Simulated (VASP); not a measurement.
# The cost of calculations on CdAl2S4

The system is a crystal of composition CdAl2S4. A run at the r²SCAN level (14 atoms, 5×5×5 k mesh) took 16 min in VASP, with 1 MPI rank on an AMD EPYC 7R13 (Zen 3).

Cell: 14 atoms, space group Fd-3m, edges of 7.268 Å, angles of 60°, 19.39 Å³ per atom. Single points with forces and stress, run with VASP 6.6.1. Settings: a 5×5×5 k mesh; no spin polarisation.

| Method | Basis | Gap (eV) | Pressure (GPa) | Largest force (eV/Å) | Wall time | Hardware | Notes |
| --- | --- | --- | --- | --- | --- | --- | --- |
| PBE | PAW (Al, Cd, S), 520 eV | 2.61 | 2.2 | 0.062 | 2.2 min | 1 MPI rank, AMD EPYC 9R45 (Zen 5) | also fields on a grid |
| r²SCAN | PAW (Al, Cd, S), 440 eV | 3.02 | 0.4 | 0.062 | 16 min | 1 MPI rank, AMD EPYC 7R13 (Zen 3) | also field gradients |

No cost ratio is given, since the runs differ in hardware and settings. The time of r²SCAN includes a first step with PBE, which took 4.1 min. A busy host probably lengthened the run of r²SCAN.

Each step of the r²SCAN run was launched with `mpirun -np 1 vasp_std > vasp.out`.

Times are wall-clock times, each measured once on a host shared with other jobs, which makes it rough. Gaps are read on the k mesh, which can miss the band edges. The results hold for the settings shown, and need not be converged.
